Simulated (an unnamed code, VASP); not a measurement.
The cost of calculations on LuLa2Sb3

The system is a crystal of composition LuLa2Sb3. A relaxation of cell and atoms at the r²SCAN+rVV10 level (6 atoms, 6×6×6 k mesh) finished in 4.6 min in the unnamed code, on 2 threads of an Arm Neoverse V2.

Starting cell: 6 atoms, space group Immm, edges of 7.700 Å, angles of 146.3°, 131.5° and 60.4°, 31.37 Å³ per atom. Relaxation of cell and atoms, computed with the unnamed code. Settings: plane waves to 500 eV with PAW; a 6×6×6 k mesh; no spin polarisation. r²SCAN+rVV10 took 4.6 min on 2 threads of an Arm Neoverse V2. Result: relaxed volume 32.44 Å³/atom, no gap.

The cell is the same as at the start above. Single point with forces and stress, run with VASP 6.6.1. Settings: plane waves to 520 eV with PAW (La, Lu, Sb); a 6×6×6 k mesh; no spin polarisation; PBEsol. Result: no gap, pressure 0.0 GPa, largest force 0.022 eV/Å.

The r²SCAN+rVV10 run was launched with:
    dft run input.yaml --threads 2 --pin off --max-ram 2211MiB --backend cpu --events-out ev --progress --plain --runs-dir out

Times are wall-clock times, each measured once on a shared host, where other jobs can slow it. The times of the unnamed code are those of a development build of December 2026. Results belong to these settings; their convergence is not shown here.
